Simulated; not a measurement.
# The cost of calculations on Mg24SbF47

The system is a supercell of composition Mg24SbF47 with a charge of −2 per cell. A run at the HSE06 level (72 atoms, 1×1×1 shifted k mesh) took 14 s, on one NVIDIA GB200 GPU and 8 threads of an Arm Neoverse V2. Every run below took under a minute.

Cell: 72 atoms, edges of 9.277, 9.277 and 9.187 Å, angles of 90°, 10.98 Å³ per atom. Single point with forces, populations and analysis of states, computed with an electronic-structure code. Settings: plane waves to 420 eV with PAW; a 1×1×1 shifted k mesh; no spin polarisation; symmetry off. HSE06 took 14 s on one NVIDIA GB200 GPU and 8 threads of an Arm Neoverse V2. Result: gap 4.12 eV, largest force 0.114 eV/Å.

Starting cell: 72 atoms, edges of 9.277, 9.277 and 9.187 Å, angles of 90°, 10.98 Å³ per atom. Its atoms' positions may differ from those above. Relaxation of the atoms, computed with an electronic-structure code. Further output: populations. Settings: plane waves to 420 eV with PAW; a 1×1×1 shifted k mesh; no spin polarisation; symmetry off. PBEsol took 10 s on one NVIDIA GB200 GPU and 8 threads of an Arm Neoverse V2. Result: gap 2.87 eV.

The HSE06 run was launched with `dft run in.yaml --threads 8 --pin off --max-ram 118750MiB --runs-dir r --events-out ev --progress --plain --backend cuda --devices 0, --max-vram 170GiB`.

Times are wall-clock times, each measured once on a shared host, where other jobs can slow it. Other jobs may have used the GPU too. The program was a development build of December 2026, and later builds may differ in speed. Gaps lie between the cell's highest filled and lowest empty level on the k mesh. Results belong to these settings; their convergence is not shown here.
